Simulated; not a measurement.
# MnB4: results and run times by method

The system is a periodic cell of composition MnB4. A relaxation of cell and atoms at the r²SCAN level (5 atoms, 10×10×14 k mesh) needed 11 min, on 1 thread of an Arm Neoverse V2.

Starting cell: 5 atoms, edges of 3.834, 3.834 and 2.949 Å, angles of 112.4°, 112.4° and 88.8°, 7.33 Å³ per atom. Relaxations of cell and atoms, computed with an electronic-structure code. Further output: populations. Settings: spin-polarised.
- PBE (plane waves to 420 eV with PAW; 6×6×6 mesh): 80 s on 1 thread of an Intel Xeon at 2.5 GHz (Skylake/Cascade Lake); relaxed volume 7.33 Å³/atom, no gap, net moment 0.48 μB
- r²SCAN (plane waves to 500 eV with PAW; 10×10×14 mesh; also fields on a grid): 11 min on 1 thread of an Arm Neoverse V2; relaxed volume 7.28 Å³/atom, no gap, net moment 0.64 μB

No cost ratio is given, since the runs differ in hardware and settings.

The r²SCAN run was launched with `dft run input.yaml --threads 1 --pin off --max-ram 2560MiB --backend cpu --events-out ev --progress --plain --runs-dir out`.

Times are wall-clock times, each measured once on a shared host, where other jobs can slow it. The program was a development build of December 2026, and later builds may differ in speed. With spin, its times can include a search for a lower state. Some runs may not have reached the lowest state. The results hold for the settings shown, and need not be converged.
